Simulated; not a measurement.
Al5F3: results and run times by method

Al5F3 has 8 atoms, and is taken here with a charge of +1 and with spin multiplicity 2. A run at the CCSD(T)/def2-SVP level (132 basis functions) needed 29 s, on 4 threads of an Intel Xeon 6975P-C (Granite Rapids), building on an earlier run.

Neighbour distances: Al–Al 2.74 to 2.96 Å, Al–F 1.86 to 1.94 Å. Single points, run with an electronic-structure code. Settings: unrestricted; no search from other starts; started from an earlier run. Hardware for each run: 4 threads of an Intel Xeon 6975P-C (Granite Rapids).

Method     Basis                      Energy (hartree)  Correlation energy (hartree)  Wall time  Notes
BLYP-D4    def2-TZVP (278 functions)  −1511.87851       –                             4.6 s
revPBE-D4  def2-TZVP (278 functions)  −1511.48771       –                             4.9 s
r²SCAN-D4  def2-TZVP (278 functions)  −1511.56059       –                             24 s
PBE0-D4    def2-TZVP (278 functions)  −1510.97703       –                             18 s
CCSD(T)    def2-SVP (132 functions)   −1508.12453       −0.87810                      29 s       28 frozen orbitals

No ratio to BLYP-D4/def2-TZVP is drawn for r²SCAN-D4/def2-TZVP, PBE0-D4/def2-TZVP or CCSD(T)/def2-SVP, because of different settings or a start from an earlier run. ⟨S²⟩ of the unrestricted determinant reaches 1.62, against 0.75 for a pure spin state. The T1 diagnostic reaches 0.054, so coupled cluster is less dependable here than usual.

The CCSD(T)/def2-SVP run was launched with:
    dft run in.yaml --threads 4 --pin off --events-out ev --progress --plain --max-ram 8704MiB

Times are wall-clock times, each measured once on a shared host, where other jobs can slow it. The times of the program are those of a development build of December 2026. Results belong to these settings; their convergence is not shown here.
